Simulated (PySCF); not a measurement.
# How long does PBE0 take for C5H12BO2?

C5H12BO2 (SMILES CCC[BH-]1OCCO1) has 20 atoms, and is taken here with a charge of −1 and with spin multiplicity 1. An NMR calculation at the PBE0/pcSseg-1 level (196 basis functions) took 40 s in PySCF, on 1 thread of an Arm Neoverse V1. Every run below took under a minute.

Neighbour distances include: C–O 1.38 Å, B–O 1.52 to 1.53 Å, C–C 1.52 to 1.54 Å, B–C 1.65 Å. NMR calculations, run with PySCF 2.14.0 (with in-house routines). Settings: pcSseg-1 (196 functions); density fitting. Hardware for each run: 1 thread of an Arm Neoverse V1.
- B97-D (continuum solvent, benzene): 29 s; mean C shielding 135.4 ppm, mean H shielding 29.67 ppm, HOMO–LUMO gap 4.89 eV
- PBE0 (also field gradients): 40 s; mean C shielding 141.4 ppm, mean H shielding 29.69 ppm, HOMO–LUMO gap 6.36 eV

No cost ratio is given, since the runs differ in settings.

Each time is the wall time of a single run on a shared host, where other jobs can slow it. The results hold for the settings shown, and need not be converged.
